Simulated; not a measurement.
# What PBEsol and r²SCAN cost for Cs2PtC2

The system is a crystal of composition Cs2PtC2. A relaxation of cell and atoms at the r²SCAN+rVV10 level (10 atoms, 6×6×6 k mesh) needed 5.1 min, on 4 threads of an Arm Neoverse V2.

Starting cell: 10 atoms, space group Ibam, edges of 7.579 Å, angles of 120.8°, 77.3° and 135°, 25.68 Å³ per atom. Relaxation of cell and atoms, run with an electronic-structure code. Further output: fields on a grid. Settings: plane waves to 500 eV with PAW; a 6×6×6 k mesh; no spin polarisation. r²SCAN+rVV10 took 5.1 min on 4 threads of an Arm Neoverse V2. Result: relaxed volume 25.91 Å³/atom, no gap.

Starting cell: 10 atoms, space group Ibam, edges of 8.158 Å, angles of 128.8°, 70.5° and 134.9°, 29.35 Å³ per atom. Relaxation of cell and atoms, run with an electronic-structure code. Further output: fields on a grid. Settings: plane waves to 420 eV with PAW; a 4×4×4 k mesh; no spin polarisation. PBEsol took 50 s on 4 threads of an Arm Neoverse V2. Result: relaxed volume 25.68 Å³/atom, no gap.

The r²SCAN+rVV10 run was launched with `dft run input.yaml --threads 4 --pin off --max-ram 4608MiB --backend cpu --events-out ev --progress --plain --runs-dir out`.

Times are wall-clock times, each measured once on a shared host, where other jobs can slow it. The program was a development build of December 2026, and later builds may differ in speed. Results belong to these settings; their convergence is not shown here.
